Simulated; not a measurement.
# What LDA and CCSD(T) cost for C3H9InO2

C3H9InO2 (SMILES C[CH](C)[In]([OH])[OH]) has 15 atoms, and is taken here as neutral and with spin multiplicity 1. A run at the CCSD(T)/def2-SVP level (141 basis functions) finished in 46 s, on 4 threads of an Arm Neoverse V1. Every run below took under a minute.

Neighbour distances include: In–O 1.99 Å, In–C 2.17 Å, C–C 1.52 Å, O–H 0.96 Å. Single points, run with an electronic-structure code. Settings: core potential. Each one ran with 4 threads of an Arm Neoverse V1.

| Method | Basis | Energy (hartree) | Correlation energy (hartree) | HOMO–LUMO gap (eV) | Dipole (D) | Wall time | Notes |
| --- | --- | --- | --- | --- | --- | --- | --- |
| LDA | def2-TZVPP (331 functions) | −457.93307 | – | 4.12 | – | 3.9 s |  |
| revPBE-D4 | def2-TZVPP (331 functions) | −460.45942 | – | 4.24 | – | 5.5 s |  |
| B97M-V | def2-TZVPP (331 functions) | −460.42016 | – | 4.51 | – | 24 s |  |
| r²SCAN-D4 | def2-TZVPP (331 functions) | −460.38959 | – | 4.69 | 4.69 | 13 s | also forces |
| HSE06-D4 | def2-TZVPP (331 functions) | −460.14566 | – | 5.51 | – | 12 s |  |
| PBE0-D4 | def2-TZVPP (331 functions) | −460.16188 | – | 6.27 | – | 11 s |  |
| ωB97X-V | def2-TZVPP (331 functions) | −460.35807 | – | 10.48 | – | 24 s |  |
| B2PLYP | def2-TZVPP (331 functions) | −460.03979 | – | – | – | 17 s | 9 frozen orbitals |
| MP2 | def2-TZVPP (331 functions) | −459.22607 | −1.31557 | – | – | 13 s | 9 frozen orbitals |
| RPA@PBE | def2-TZVPP (331 functions) | −459.87540 | −2.04575 | – | – | 19 s | 9 frozen orbitals |
| CCSD(T) | def2-SVP (141 functions) | −458.56425 | −0.99086 | – | – | 46 s | 9 frozen orbitals |

At the same numerical settings on the same kind of machine, B2PLYP/def2-TZVPP took about 4.4 times as long as LDA/def2-TZVPP, MP2/def2-TZVPP about 3.2 times and RPA@PBE/def2-TZVPP about 4.9 times. No ratio to LDA/def2-TZVPP is drawn for r²SCAN-D4/def2-TZVPP or CCSD(T)/def2-SVP, since the runs differ in settings.

The CCSD(T)/def2-SVP run was launched with `dft run in.yaml --threads 4 --pin off --events-out ev --progress --plain --max-ram 11315MiB`.

Each time is the wall time of a single run on a host shared with other jobs, which makes it rough. The times of the program are those of a development build of December 2026. Unless noted, its times include a search for a lower state from other starts. Results belong to these settings; their convergence is not shown here.
